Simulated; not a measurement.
CH4Al2S: results and run times by method

CH4Al2S has 8 atoms, and is taken here as neutral and with spin multiplicity 1. A run at the CCSD(T)/def2-TZVPP level (213 basis functions) finished in 69 s, on 2 threads of an Arm Neoverse V1. Every run below took under five minutes.

Neighbour distances include: Al–S 2.62 Å, Al–Al 2.79 Å, C–S 1.80 Å, Al–C 2.04 Å. Single points, run with an electronic-structure code. Settings: def2-TZVPP (213 functions). Each run used 2 threads of an Arm Neoverse V1.

Method     Energy (hartree)  Correlation energy (hartree)  HOMO–LUMO gap (eV)  Wall time  Notes
PBE-D4     −923.06141        –                             –                   3.1 s
r²SCAN-D4  −923.43909        –                             –                   7.0 s
B3LYP-D4   −923.62752        –                             –                   4.3 s
PBE0-D4    −923.14171        –                             2.45                4.8 s
ωB97M-V    −923.47061        –                             –                   15 s
CCSD(T)    −922.11184        −0.56815                      –                   69 s       16 frozen orbitals

At the same numerical settings on the same kind of machine, r²SCAN-D4 took about 2.3 times as long as PBE-D4, ωB97M-V about 4.9 times and CCSD(T) about 23 times.

The CCSD(T) run was launched with:
    dft run in.yaml --threads 2 --pin off --events-out ev --progress --plain --max-ram 4352MiB

Times are wall-clock times, each measured once on a shared host, where other jobs can slow it. The times of the program are those of a development build of December 2026. Unless noted, its times include a search for a lower state from other starts. The results hold for the settings shown, and need not be converged.
